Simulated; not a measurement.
# How long does HSE06 take for Zn16Sn16P31?

The system is a supercell of composition Zn16Sn16P31 with a charge of +3 per cell. A run at the HSE06 level (63 atoms, 1×1×1 shifted k mesh) finished in 53 s, on one NVIDIA GB300 GPU and 8 threads of an Arm Neoverse V2. Every run below took under a minute.

Cell: 63 atoms, edges of 11.244, 11.244 and 11.281 Å, angles of 90°, 22.64 Å³ per atom. Single point with forces, populations and analysis of states, run with an electronic-structure code. Settings: plane waves to 420 eV with PAW; a 1×1×1 shifted k mesh; no spin polarisation; symmetry off. HSE06 took 53 s on one NVIDIA GB300 GPU and 8 threads of an Arm Neoverse V2. Result: largest force 0.426 eV/Å.

At one k point in this cell, the results of HSE06 may be off.

Starting cell: 63 atoms, edges of 11.244, 11.244 and 11.281 Å, angles of 90°, 22.64 Å³ per atom. Its atoms' positions may differ from those above. Relaxation of the atoms, run with an electronic-structure code. Further output: populations. Settings: plane waves to 420 eV with PAW; a 1×1×1 shifted k mesh; no spin polarisation; symmetry off. PBEsol took 5.3 s on one NVIDIA GB200 GPU and 8 threads of an Arm Neoverse V2. Result: gap 0.04 eV.

The HSE06 run was launched with `dft run in.yaml --threads 8 --pin off --max-ram 118750MiB --runs-dir r --events-out ev --progress --plain --backend cuda --devices 0,`.

Each time is the wall time of a single run on a shared host, where other jobs can slow it. Other jobs may have used the GPU too. The program was a development build of December 2026, and later builds may differ in speed. Gaps lie between the cell's highest filled and lowest empty level on the k mesh. The results hold for the settings shown, and need not be converged.
